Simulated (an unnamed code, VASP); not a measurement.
# RhBiS at 2 levels of theory: results, times and hardware

The system is a crystal of composition RhBiS. A relaxation of cell and atoms at the r²SCAN+rVV10 level (6 atoms, 12×12×2 k mesh) needed 7.4 min in the unnamed code, on 2 threads of an Arm Neoverse V1.

Starting cell: 6 atoms, space group P6_3mc, edges of 3.427, 3.427 and 11.965 Å, angles of 90°, 90° and 120°, 20.29 Å³ per atom. Relaxation of cell and atoms, run with the unnamed code. Settings: plane waves to 500 eV with PAW; a 12×12×2 k mesh; no spin polarisation. r²SCAN+rVV10 took 7.4 min on 2 threads of an Arm Neoverse V1. Result: relaxed volume 21.67 Å³/atom, no gap.

The cell is the same as at the start above. Single point with forces and stress, computed with VASP 6.6.1. Settings: plane waves to 500 eV with PAW (Bi_d, Rh_pv, S); a 6×6×2 k mesh; no spin polarisation; PBEsol with 1 MPI rank on an AMD EPYC (Zen 5). Result: no gap, pressure −0.1 GPa, largest force 0.013 eV/Å.

The r²SCAN+rVV10 run was launched with `dft run input.yaml --threads 2 --pin off --max-ram 2211MiB --backend cpu --events-out ev --progress --plain --runs-dir out`.

Each time is the wall time of a single run on a shared host, where other jobs can slow it. The unnamed code was a development build of December 2026, and later builds may differ in speed. The results hold for the settings shown, and need not be converged.
